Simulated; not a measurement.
# What LDA and CCSD(T) cost for C3H6BN

C3H6BN has 11 atoms, and is taken here as neutral and with spin multiplicity 1. A run at the CCSD(T)/def2-TZVPP level (239 basis functions) needed 2.0 min, on 2 threads of an Intel Xeon 6975P-C (Granite Rapids). Every run below took under five minutes.

Neighbour distances include: C–N 1.32 Å, C–C 1.39 to 1.66 Å, B–C 1.61 Å, N–H 1.00 Å. Single points, computed with an electronic-structure code. Each run used 2 threads of an Intel Xeon 6975P-C (Granite Rapids).

| Method | Basis | Energy (hartree) | Correlation energy (hartree) | HOMO–LUMO gap (eV) | Dipole (D) | Wall time | Notes |
| --- | --- | --- | --- | --- | --- | --- | --- |
| LDA | def2-TZVPP (239 functions) | −195.69179 | – | 4.23 | – | 1.0 s |  |
| revPBE-D4 | def2-TZVPP (239 functions) | −197.48667 | – | 4.41 | – | 1.7 s |  |
| B97M-V | def2-TZVPP (239 functions) | −197.52442 | – | 4.94 | – | 5.5 s |  |
| r²SCAN-D4 | def2-TZVPP (239 functions) | −197.39690 | – | 4.85 | 6.58 | 3.2 s | also forces |
| CAM-B3LYP-D4 | def2-TZVPP (239 functions) | −197.40639 | – | 9.06 | – | 2.4 s |  |
| HSE06-D4 | def2-TZVPP (239 functions) | −197.26737 | – | 5.80 | – | 2.1 s |  |
| PBE0-D4 | def2-TZVPP (239 functions) | −197.27960 | – | 6.58 | – | 2.0 s |  |
| PBE-QIDH | def2-TZVPP (239 functions) | −197.23807 | – | – | – | 4.2 s | 5 frozen orbitals |
| MP2 | def2-QZVPP (465 functions) | −197.06200 | −0.84924 | – | – | 19 s | 5 frozen orbitals |
| RPA@PBE | def2-TZVPP (239 functions) | −197.45819 | −1.30210 | – | – | 4.2 s | 5 frozen orbitals |
| CCSD(T) | def2-TZVPP (239 functions) | −197.07098 | −0.86711 | – | – | 2.0 min | 5 frozen orbitals |

With matching settings and hardware, PBE-QIDH/def2-TZVPP took about 4.2 times as long as LDA/def2-TZVPP, RPA@PBE/def2-TZVPP about 4.2 times and CCSD(T)/def2-TZVPP about 120 times. No ratio to LDA/def2-TZVPP is drawn for r²SCAN-D4/def2-TZVPP or MP2/def2-QZVPP, since the runs differ in settings.

Neighbour distances at the start include: C–N 1.33 Å, C–C 1.41 to 1.67 Å, B–C 1.63 Å, N–H 1.02 Å. Geometry optimisations, computed with an electronic-structure code.

| Method | Basis | Energy (hartree) | Dipole (D) | Wall time | Hardware |
| --- | --- | --- | --- | --- | --- |
| r²SCAN-D4 | def2-SVP (100 functions) | −197.17504 | 6.81 | 47 s | 1 thread, Arm Neoverse V1 |
| PBE0-D4 | def2-TZVP (191 functions) | −197.27690 | 6.58 | 14 s | 2 threads, Intel Xeon 6975P-C (Granite Rapids) |

No ratio is drawn from the two times, since the runs differ in hardware and settings.

The CCSD(T)/def2-TZVPP run was launched with `dft run in.yaml --threads 2 --pin off --events-out ev --progress --plain --max-ram 4352MiB`.

Each time is the wall time of a single run on a host shared with other jobs, which makes it rough. The program was a development build of December 2026, and later builds may differ in speed. Unless noted, its times include a search for a lower state from other starts. Results belong to these settings; their convergence is not shown here.
